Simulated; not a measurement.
Timings for Ba3: PBE, CCSD(T) and more

Ba3 has 3 atoms, and is taken here with a charge of −1 and with spin multiplicity 2. A run at the CCSD(T)/def2-TZVPPD level (120 basis functions) took 19 s, on 4 threads of an Arm Neoverse V2, building on an earlier run. Every run below took under a minute.

Neighbour distances: Ba–Ba 4.45 Å. Single points, run with an electronic-structure code. Settings: unrestricted; no search from other starts; core potential; started from an earlier run. Hardware for each run: 4 threads of an Arm Neoverse V2.

Method   Basis                        Energy (hartree)  Correlation energy (hartree)  Wall time  Notes
BLYP     def2-TZVPD (120 functions)   −76.33613         –                             7.5 s
PBE      def2-TZVPD (120 functions)   −76.47817         –                             7.5 s      also forces
r²SCAN   def2-TZVPD (120 functions)   −76.43531         –                             15 s
HF       def2-TZVPD (120 functions)   −75.32826         –                             1.1 s
HSE06    def2-TZVPD (120 functions)   −76.40953         –                             7.0 s
r²SCANh  def2-TZVPD (120 functions)   −76.40442         –                             15 s
ωB97M-V  def2-TZVPD (120 functions)   −76.18302         –                             42 s
MP2      def2-TZVPD (120 functions)   −75.77586         −0.44759                      0.95 s     no frozen orbitals
RPA@PBE  def2-TZVPD (120 functions)   −76.12726         −0.85972                      4.4 s      no frozen orbitals
CCSD(T)  def2-TZVPPD (120 functions)  −75.86945         −0.54117                      19 s       no frozen orbitals

No ratio to PBE/def2-TZVPD is drawn for the higher levels, since the runs differ in settings. The highest filled level lies above zero in at least one run, where the extra charge is then held only by the finite basis. ⟨S²⟩ of the unrestricted determinant reaches 2.91, against 0.75 for a pure spin state. The T1 diagnostic reaches 0.081, so coupled cluster is less dependable here than usual.

The CCSD(T)/def2-TZVPPD run was launched with:
    dft run in.yaml --threads 4 --pin off --events-out ev --progress --plain --max-ram 3916MiB

Each time is the wall time of a single run on a host shared with other jobs, which makes it rough. The program was a development build of December 2026, and later builds may differ in speed. Results belong to these settings; their convergence is not shown here.
